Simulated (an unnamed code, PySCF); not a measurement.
Si3H7F at 14 levels of theory: results, times and hardware

Si3H7F (SMILES F[SiH2][SiH2][SiH3]) has 11 atoms, and is taken here as neutral and with spin multiplicity 1. A run at the CCSD(T)/def2-TZVPP level (255 basis functions) took 68 s in the unnamed code, on 4 threads of an AMD EPYC 7B13 (Zen 3).

Neighbour distances: Si–Si 2.34 Å, Si–F 1.61 Å, Si–H 1.49 Å. Single points, computed with the unnamed code. Hardware for each run: 4 threads of an AMD EPYC 7B13 (Zen 3).

Method     Basis                       Energy (hartree)  Correlation energy (hartree)  HOMO–LUMO gap (eV)  Dipole (D)  Wall time  Notes
LDA        def2-TZVPP (255 functions)  −968.46791        –                             5.21                –           1.1 s
revPBE-D4  def2-TZVPP (255 functions)  −972.45510        –                             5.41                –           1.6 s
B97M-V     def2-TZVPP (255 functions)  −972.39465        –                             5.79                –           7.0 s
r²SCAN-D4  def2-TZVPP (255 functions)  −972.52887        –                             5.89                1.17        3.5 s      also forces
HSE06-D4   def2-TZVPP (255 functions)  −972.16562        –                             6.53                –           2.6 s
LC-ωPBE    def2-TZVPP (255 functions)  −972.32736        –                             11.99               –           2.3 s
PBE0-D4    def2-TZVPP (255 functions)  −972.19082        –                             7.30                –           2.5 s
PBE-QIDH   def2-TZVPP (255 functions)  −971.91646        –                             –                   –           4.1 s      16 frozen orbitals
MP2        pcseg-2 (230 functions)     −971.04109        −0.60842                      –                   –           2.1 s      16 frozen orbitals
RPA@PBE    def2-TZVPP (255 functions)  −971.51514        −1.13633                      –                   –           3.6 s      16 frozen orbitals
CCSD(T)    def2-TZVPP (255 functions)  −971.15566        −0.71142                      –                   –           68 s       16 frozen orbitals

At the same numerical settings on the same kind of machine, PBE-QIDH/def2-TZVPP took about 3.7 times as long as LDA/def2-TZVPP, RPA@PBE/def2-TZVPP about 3.3 times and CCSD(T)/def2-TZVPP about 62 times. No ratio to LDA/def2-TZVPP is drawn for r²SCAN-D4/def2-TZVPP or MP2/pcseg-2, since the runs differ in settings.

Another geometry was used too. Neighbour distances: Si–Si 2.34 to 2.35 Å, Si–F 1.63 Å, Si–H 1.49 to 1.50 Å. NMR calculations, computed with PySCF 2.14.0 (with in-house routines). Settings: pcSseg-2 (263 functions); density fitting. Each one ran with 1 thread of an Arm Neoverse V2.

Method  Mean H shielding (ppm)  HOMO–LUMO gap (eV)
PBE     26.78                   5.26
B3LYP   27.19                   6.80

Neighbour distances: Si–Si 2.34 Å, Si–F 1.61 Å, Si–H 1.49 Å. The geometry need not be a minimum. Single points, computed with the unnamed code.

Method   Basis                       Energy (hartree)  Correlation energy (hartree)  Wall time  Hardware                                            Notes
PBE-D4   def2-TZVPP (255 functions)  −972.09851        –                             1.6 s      4 threads, AMD EPYC 7R13 (Zen 3)
MP2      def2-QZVPP (477 functions)  −971.15619        −0.67990                      16 s       1 × NVIDIA H100 + 4 threads, AMD EPYC 7R13 (Zen 3)  16 frozen orbitals
CCSD(T)  def2-TZVPP (255 functions)  −971.15567        −0.71141                      8.0 s      1 × NVIDIA H100 + 4 threads, AMD EPYC 7R13 (Zen 3)  16 frozen orbitals

No ratio to PBE-D4/def2-TZVPP is drawn for MP2/def2-QZVPP or CCSD(T)/def2-TZVPP, since the runs differ in hardware or settings.

The CCSD(T)/def2-TZVPP (CPU) run was launched with:
    dft run in.yaml --threads 4 --pin off --events-out ev --progress --plain --max-ram 10444MiB

Times are wall-clock times, each measured once on a shared host, where other jobs can slow it. Other jobs may have used the GPU too. The unnamed code was a development build of December 2026, and later builds may differ in speed. Unless noted, its times include a search for a lower state from other starts. The results hold for the settings shown, and need not be converged.
